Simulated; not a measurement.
# The cost of calculations on MnNiSi

The system is a crystal of composition MnNiSi. A run at the r²SCAN level (6 atoms, 12×12×8 k mesh) needed 36 s, on 1 thread of an Intel Xeon at 2.8 GHz (Skylake/Cascade Lake). Every run below took under a minute.

Cell: 6 atoms, space group P6_3/mmc, edges of 4.056, 4.056 and 4.844 Å, angles of 90°, 90° and 120°, 11.51 Å³ per atom. Single points with forces and stress, run with an electronic-structure code.
- PBE (plane waves to 420 eV with PAW; 12×12×8 mesh; no spin polarisation): 12 s on 1 thread of an Intel Xeon at 2.8 GHz (Skylake/Cascade Lake); no gap, pressure −6.1 GPa
- PBEsol (plane waves to 420 eV with PAW; 6×6×4 mesh; spin-polarised; also populations): 18 s on 1 thread of an Arm Neoverse V2; no gap, pressure −6.5 GPa, net moment 4.33 μB
- r²SCAN (plane waves to 500 eV with PAW; 12×12×8 mesh; no spin polarisation): 36 s on 1 thread of an Intel Xeon at 2.8 GHz (Skylake/Cascade Lake); no gap, pressure −12.9 GPa

No ratio to PBE is drawn for r²SCAN, since the runs differ in settings.

The r²SCAN run was launched with `dft run input.yaml --threads 1 --pin off --max-ram 2560MiB --backend cpu --events-out ev --progress --plain --runs-dir out`.

Times are wall-clock times, each measured once on a shared host, where other jobs can slow it. The times of the program are those of a development build of December 2026. Results belong to these settings; their convergence is not shown here.
